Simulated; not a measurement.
# The cost of calculations on C3H5Mg

C3H5Mg (SMILES C=[C](C)[Mg]) has 9 atoms, and is taken here as neutral and with spin multiplicity 2. A run at the r²SCAN-D4/def2-SVP level (85 basis functions) needed 2.4 s, on 2 threads of an Arm Neoverse V2.

Neighbour distances: Mg–C 2.16 Å, C–C 1.33 to 1.50 Å, C–H 1.09 to 1.10 Å. Single points, computed with an electronic-structure code. Settings: unrestricted. Hardware for each run: 2 threads of an Arm Neoverse V2.

| Method | Basis | Energy (hartree) | Wall time | Notes |
| --- | --- | --- | --- | --- |
| r²SCAN-D4 | def2-SVP (85 functions) | −317.07632 | 2.4 s | no search from other starts |
| HF | STO-3G (29 functions) | −312.11976 | 0.14 s |  |

No cost ratio is given, since the runs differ in settings. ⟨S²⟩ of the unrestricted determinant reaches 0.95, against 0.75 for a pure spin state.

The r²SCAN-D4/def2-SVP run was launched with `dft run input.yaml --threads 2 --pin off --max-ram 4350MiB --events-out events.jsonl --progress --plain --runs-dir runs`.

Times are wall-clock times, each measured once on a shared host, where other jobs can slow it. The program was a development build of December 2026, and later builds may differ in speed. Unless noted, its times include a search for a lower state from other starts. Results belong to these settings; their convergence is not shown here.
